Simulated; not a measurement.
# Timings for CH5NSi: r²SCAN, CCSD(T) and more

CH5NSi (SMILES [CH2][N-][SiH3]) has 8 atoms, and is taken here with a charge of −1 and with spin multiplicity 2. A run at the CCSD(T)/def2-SVPD level (104 basis functions) finished in 20 s, on 2 threads of an Arm Neoverse V1.

Neighbour distances: Si–N 1.70 Å, C–N 1.37 Å, Si–H 1.51 to 1.55 Å, C–H 1.11 Å. Single points, run with an electronic-structure code. Settings: unrestricted. Each run used 2 threads of an Arm Neoverse V1.

| Method | Basis | Energy (hartree) | Correlation energy (hartree) | Wall time | Notes |
| --- | --- | --- | --- | --- | --- |
| MP2 | def2-TZVPPD (207 functions) | −384.66351 | −0.51555 | 10 s | 7 frozen orbitals |
| CCSD(T) | def2-SVPD (104 functions) | −384.43201 | −0.49272 | 20 s | 7 frozen orbitals |

No cost ratio is given, since the runs differ in settings.

Another geometry was used too. Neighbour distances: Si–N 1.66 Å, C–N 1.34 Å, Si–H 1.49 to 1.52 Å, C–H 1.09 Å. Single point, run with an electronic-structure code. Settings: def2-SVPD (104 functions); unrestricted; no search from other starts. r²SCAN-D4 took 2.7 s on 2 threads of an Arm Neoverse V1. Result: energy −385.07580 hartree.

The CCSD(T)/def2-SVPD run was launched with `dft run input.yaml --threads 2 --pin off --max-ram 4350MiB --events-out events.jsonl --progress --plain --runs-dir runs`.

Times are wall-clock times, each measured once on a host shared with other jobs, which makes it rough. The times of the program are those of a development build of December 2026. Unless noted, its times include a search for a lower state from other starts. Results belong to these settings; their convergence is not shown here.
